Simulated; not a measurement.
# Timings for C2H5OSi: PBE, CCSD(T) and more

C2H5OSi has 9 atoms, and is taken here with a charge of +1 and with spin multiplicity 1. A run at the CCSD(T)/def2-TZVPP level (205 basis functions) needed 86 s, on 2 threads of an Arm Neoverse V1.

Neighbour distances include: Si–C 1.76 Å, C–O 1.30 Å, C–C 1.37 Å, Si–H 1.47 Å. Single points, run with an electronic-structure code. Settings: def2-TZVPP (205 functions). Hardware for each run: 2 threads of an Arm Neoverse V1.

| Method | Energy (hartree) | Correlation energy (hartree) | HOMO–LUMO gap (eV) | Wall time | Notes |
| --- | --- | --- | --- | --- | --- |
| PBE-D4 | −443.36395 | – | – | 2.4 s |  |
| r²SCAN-D4 | −443.58078 | – | – | 6.0 s |  |
| B3LYP-D4 | −443.72797 | – | – | 3.2 s |  |
| PBE0-D4 | −443.39648 | – | 4.88 | 3.5 s |  |
| ωB97M-V | −443.60851 | – | – | 11 s |  |
| CCSD(T) | −442.93931 | −0.71014 | – | 86 s | 8 frozen orbitals |

On like hardware and at like settings, r²SCAN-D4 took about 2.5 times as long as PBE-D4, ωB97M-V about 4.6 times and CCSD(T) about 35 times.

The CCSD(T) run was launched with `dft run in.yaml --threads 2 --pin off --events-out ev --progress --plain --max-ram 4352MiB`.

Each time is the wall time of a single run on a shared host, where other jobs can slow it. The times of the program are those of a development build of December 2026. Unless noted, its times include a search for a lower state from other starts. Results belong to these settings; their convergence is not shown here.
